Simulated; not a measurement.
# The cost of calculations on CH3BF3Ge

CH3BF3Ge (SMILES FB[CH2][Ge+]([F])[F]) has 9 atoms, and is taken here with a charge of +1 and with spin multiplicity 1. A run at the CCSD(T)/def2-SVP level (117 basis functions) needed 10 s, on 4 threads of an AMD EPYC 7R43 (Zen 3).

Neighbour distances include: Ge–F 1.69 Å, Ge–C 1.94 Å, B–F 1.35 Å, B–C 1.59 Å. Single points, computed with an electronic-structure code. Each run used 4 threads of an AMD EPYC 7R43 (Zen 3).

| Method | Basis | Energy (hartree) | Correlation energy (hartree) | Wall time | Notes |
| --- | --- | --- | --- | --- | --- |
| MP2 | def2-TZVPP (245 functions) | −2439.21447 | −1.23576 | 3.6 s | 14 frozen orbitals |
| CCSD(T) | def2-SVP (117 functions) | −2438.27826 | −1.02659 | 10 s | 14 frozen orbitals |

No ratio is drawn from the two times, since the runs differ in settings.

Another geometry was used too. Neighbour distances include: Ge–F 1.71 Å, Ge–C 2.04 Å, B–F 1.28 Å, B–C 1.63 Å. Single point, computed with an electronic-structure code. Settings: def2-SVP (117 functions); no search from other starts. r²SCAN-D4 took 0.64 s on 4 threads of an Intel Xeon 6975P-C (Granite Rapids). Result: energy −2440.36483 hartree, HOMO–LUMO gap 4.30 eV.

The CCSD(T)/def2-SVP run was launched with `dft run input.yaml --threads 4 --pin off --max-ram 6960MiB --events-out events.jsonl --progress --plain --runs-dir runs`.

Each time is the wall time of a single run on a shared host, where other jobs can slow it. The times of the program are those of a development build of December 2026. Unless noted, its times include a search for a lower state from other starts. Results belong to these settings; their convergence is not shown here.
